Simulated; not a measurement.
# Timings for BeGa48N48: PBEsol and HSE06

The system is a supercell of composition BeGa48N48 with a charge of +1 per cell. A run at the HSE06 level (97 atoms, 1×1×1 shifted k mesh) finished in 2.1 min, on one NVIDIA GB300 GPU and 8 threads of an Arm Neoverse V2. Every run below took under five minutes.

Cell: 97 atoms, edges of 9.548, 11.025 and 10.371 Å, angles of 90°, 11.26 Å³ per atom. Single point with forces, populations and analysis of states, computed with an electronic-structure code. Settings: plane waves to 420 eV with PAW; a 1×1×1 shifted k mesh; spin-polarised; symmetry off. HSE06 took 2.1 min on one NVIDIA GB300 GPU and 8 threads of an Arm Neoverse V2. Result: gap 0.30 eV, largest force 0.130 eV/Å, net moment 1.00 μB.

At one k point in this cell, the results of HSE06 may be off.

Starting cell: 97 atoms, edges of 9.548, 11.025 and 10.371 Å, angles of 90°, 11.26 Å³ per atom. Its atoms' positions may differ from those above. Relaxation of the atoms, computed with an electronic-structure code. Further output: populations. Settings: plane waves to 420 eV with PAW; a 1×1×1 shifted k mesh; spin-polarised; symmetry off. PBEsol took 19 s on one NVIDIA GB300 GPU and 8 threads of an Arm Neoverse V2. Result: gap 0.02 eV, net moment 0.53 μB.

The HSE06 run was launched with `dft run in.yaml --threads 8 --pin off --max-ram 118750MiB --runs-dir r --events-out ev --progress --plain --backend cuda --devices 0,`.

Times are wall-clock times, each measured once on a host shared with other jobs, which makes it rough. Other jobs may have used the GPU too. The times of the program are those of a development build of December 2026. With spin, its times can include a search for a lower state. Gaps lie between the cell's highest filled and lowest empty level on the k mesh. Some runs may not have reached the lowest state. The results hold for the settings shown, and need not be converged.
